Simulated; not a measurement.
The cost of calculations on CH3B2I

CH3B2I has 7 atoms, and is taken here as neutral and with spin multiplicity 1. A run at the CCSD(T)/def2-TZVPP level (185 basis functions) needed 67 s, on 2 threads of an Arm Neoverse V2. Every run below took under five minutes.

Neighbour distances include: B–I 2.09 Å, B–C 1.46 to 1.60 Å, B–B 1.54 Å, C–H 1.09 to 1.15 Å. Single points, computed with an electronic-structure code. Settings: core potential. Each one ran with 2 threads of an Arm Neoverse V2.

Method      Basis                       Energy (hartree)  Correlation energy (hartree)  HOMO–LUMO gap (eV)  Dipole (D)  Wall time  Notes
BLYP-D4     def2-TZVPP (185 functions)  −387.20047        –                             3.77                –           2.2 s
revPBE-D4   def2-TZVPP (185 functions)  −387.32727        –                             3.80                –           1.8 s
B97M-V      def2-TZVPP (185 functions)  −387.30667        –                             4.35                –           9.0 s
r²SCAN-D4   def2-TZVPP (185 functions)  −387.35271        –                             4.27                2.94        4.1 s      also forces
HSE06-D4    def2-TZVPP (185 functions)  −387.18345        –                             5.08                –           2.5 s
PBE0-D4     def2-TZVPP (185 functions)  −387.19147        –                             5.85                –           2.2 s
r²SCANh-D4  def2-TZVPP (185 functions)  −387.33987        –                             5.03                –           4.2 s
B2PLYP      def2-TZVPP (185 functions)  −387.03438        –                             –                   –           4.7 s      7 frozen orbitals
MP2         def2-QZVPP (343 functions)  −386.67079        −1.06008                      –                   –           13 s       7 frozen orbitals
RPA@PBE     def2-TZVPP (185 functions)  −386.80822        −1.23658                      –                   –           4.8 s      7 frozen orbitals
CCSD(T)     def2-TZVPP (185 functions)  −386.49280        −0.88716                      –                   –           67 s       7 frozen orbitals

With matching settings and hardware, B2PLYP/def2-TZVPP took about 2.1 times as long as BLYP-D4/def2-TZVPP, RPA@PBE/def2-TZVPP about 2.1 times and CCSD(T)/def2-TZVPP about 30 times. No ratio to BLYP-D4/def2-TZVPP is drawn for r²SCAN-D4/def2-TZVPP or MP2/def2-QZVPP, since the runs differ in settings.

The CCSD(T)/def2-TZVPP run was launched with:
    dft run in.yaml --threads 2 --pin off --events-out ev --progress --plain --max-ram 4352MiB

Each time is the wall time of a single run on a host shared with other jobs, which makes it rough. The program was a development build of December 2026, and later builds may differ in speed. Unless noted, its times include a search for a lower state from other starts. Results belong to these settings; their convergence is not shown here.
